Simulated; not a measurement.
# C2H4AgAlO: results and run times by method

C2H4AgAlO has 9 atoms, and is taken here as neutral and with spin multiplicity 1. A run at the r²SCAN-D4/def2-SVP level (111 basis functions) finished in 2.2 s, on 2 threads of an Arm Neoverse V2. Every run below took under ten seconds.

Neighbour distances include: Ag–Al 2.53 Å, Al–O 1.66 Å, C–O 1.36 Å, C–C 1.32 Å. Single points, computed with an electronic-structure code. Each run used 2 threads of an Arm Neoverse V2.
- r²SCAN-D4 (def2-SVP, 111 functions; no search from other starts; core potential): 2.2 s; energy −542.95792 hartree
- HF (STO-3G, 55 functions): 0.85 s; energy −5536.46534 hartree

No cost ratio is given, since the runs differ in settings.

The r²SCAN-D4/def2-SVP run was launched with `dft run input.yaml --threads 2 --pin off --max-ram 4350MiB --events-out events.jsonl --progress --plain --runs-dir runs`.

Times are wall-clock times, each measured once on a host shared with other jobs, which makes it rough. The times of the program are those of a development build of December 2026. Unless noted, its times include a search for a lower state from other starts. The results hold for the settings shown, and need not be converged.
